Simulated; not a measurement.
# Al16N15O at 3 levels of theory: results, times and hardware

The system is a supercell of composition Al16N15O. A run at the HSE06 level (32 atoms, 1×1×1 shifted k mesh) took 56 s, on one NVIDIA H100 GPU and 2 threads of an AMD EPYC 7R13 (Zen 3), building on an earlier run. Every run below took under a minute.

Cell: 32 atoms, edges of 6.260, 6.260 and 10.036 Å, angles of 90°, 90° and 120°, 10.65 Å³ per atom. Single points with forces, run with an electronic-structure code. Settings: a 1×1×1 shifted k mesh; spin-polarised; total moment held. Hardware for each run: one NVIDIA H100 GPU and 2 threads of an AMD EPYC 7R13 (Zen 3).

| Method | Basis | Gap (eV) | Largest force (eV/Å) | Net moment (μB) | Wall time | Notes |
| --- | --- | --- | --- | --- | --- | --- |
| PBE | PAW, 550 eV | 0.98 | 0.020 | 1.00 | 22 s |  |
| r²SCAN | PAW, 500 eV | 1.49 | 0.233 | 1.00 | 17 s |  |
| HSE06 | PAW, 420 eV | 1.96 | 0.176 | 1.00 | 56 s | started from an earlier run; also populations, field gradients and analysis of states |

No ratio to PBE is drawn for r²SCAN or HSE06, since the runs differ in settings.

Each time is the wall time of a single run on a shared host, where other jobs can slow it. Other jobs may have used the GPU too. The times of the program are those of a development build of December 2026. With spin, its times can include a search for a lower state. Gaps lie between the cell's highest filled and lowest empty level on the k mesh. The 1×1×1 mesh is coarse, and a denser one would cost more. Results belong to these settings; their convergence is not shown here.
